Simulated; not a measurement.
The cost of calculations on AlSiTe3

The system is a crystal of composition AlSiTe3. A relaxation of cell and atoms at the r²SCAN+rVV10 level (10 atoms, 6×6×4 k mesh) needed 1.9 min, on 4 threads of an Arm Neoverse V2.

Starting cell: 10 atoms, space group P-31m, edges of 6.818, 6.818 and 7.148 Å, angles of 90°, 90° and 120°, 28.78 Å³ per atom. Relaxation of cell and atoms, run with an electronic-structure code. Further output: fields on a grid. Settings: plane waves to 500 eV with PAW; a 6×6×4 k mesh; no spin polarisation. r²SCAN+rVV10 took 1.9 min on 4 threads of an Arm Neoverse V2. Result: relaxed volume 29.16 Å³/atom, gap 1.45 eV.

Starting cell: 10 atoms, space group P-31m, edges of 6.889, 6.889 and 7.417 Å, angles of 90°, 90° and 120°, 30.49 Å³ per atom. Relaxation of cell and atoms, computed with an electronic-structure code. Settings: plane waves to 420 eV with PAW; a 6×6×4 k mesh; no spin polarisation. PBE-D3(BJ) took 4.5 min on 1 thread of an Arm Neoverse V1. Result: relaxed volume 28.07 Å³/atom, gap 0.95 eV.

The r²SCAN+rVV10 run was launched with:
    dft run input.yaml --threads 4 --pin off --max-ram 4608MiB --backend cpu --events-out ev --progress --plain --runs-dir out

Each time is the wall time of a single run on a shared host, where other jobs can slow it. The program was a development build of December 2026, and later builds may differ in speed. Gaps are read on the k mesh, which can miss the band edges. The results hold for the settings shown, and need not be converged.
